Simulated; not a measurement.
The cost of calculations on Ag2I

Ag2I has 3 atoms, and is taken here with a charge of +1 and with spin multiplicity 3, which need not be its ground state. A run at the RPA@PBE/def2-TZVP level (130 basis functions) took 3.7 s, on 4 threads of an Intel Xeon Platinum 8488C (Sapphire Rapids), building on an earlier run. Every run below took under ten seconds.

Neighbour distances: Ag–I 2.77 Å. Single points, computed with an electronic-structure code. Settings: unrestricted; no search from other starts. Hardware for each run: 4 threads of an Intel Xeon Platinum 8488C (Sapphire Rapids).

Method      Basis                      Energy (hartree)  Correlation energy (hartree)  Wall time  Notes
PBE-D4      def2-TZVP (130 functions)  −591.42433        –                             1.6 s      core potential; started from an earlier run
B97M-V      def2-TZVP (130 functions)  −591.37476        –                             5.5 s      core potential; started from an earlier run
r²SCAN-D4   def2-TZVP (130 functions)  −591.61436        –                             3.9 s      core potential; started from an earlier run
HF          STO-3G (81 functions)      −17143.79401      –                             4.6 s
PBE0-D4     def2-TZVP (130 functions)  −591.40533        –                             2.5 s      core potential; started from an earlier run
r²SCAN0-D4  def2-TZVP (130 functions)  −591.50666        –                             4.7 s      core potential; started from an earlier run
r²SCANh-D4  def2-TZVP (130 functions)  −591.57004        –                             4.4 s      core potential; started from an earlier run
B2PLYP      def2-TZVP (130 functions)  −590.93757        –                             3.9 s      4 frozen orbitals; core potential; started from an earlier run
MP2         def2-TZVP (130 functions)  −590.04412        −1.39073                      2.7 s      4 frozen orbitals; core potential; started from an earlier run
RPA@PBE     def2-TZVP (130 functions)  −590.40168        −1.83524                      3.7 s      4 frozen orbitals; core potential; started from an earlier run

No ratio to PBE-D4/def2-TZVP is drawn for the higher levels, because of a start from an earlier run. ⟨S²⟩ of the unrestricted determinant reaches 2.96, against 2.00 for a pure spin state.

The RPA@PBE/def2-TZVP run was launched with:
    dft run in.yaml --threads 4 --pin off --events-out ev --progress --plain --max-ram 3916MiB

Each time is the wall time of a single run on a shared host, where other jobs can slow it. The program was a development build of December 2026, and later builds may differ in speed. Results belong to these settings; their convergence is not shown here.
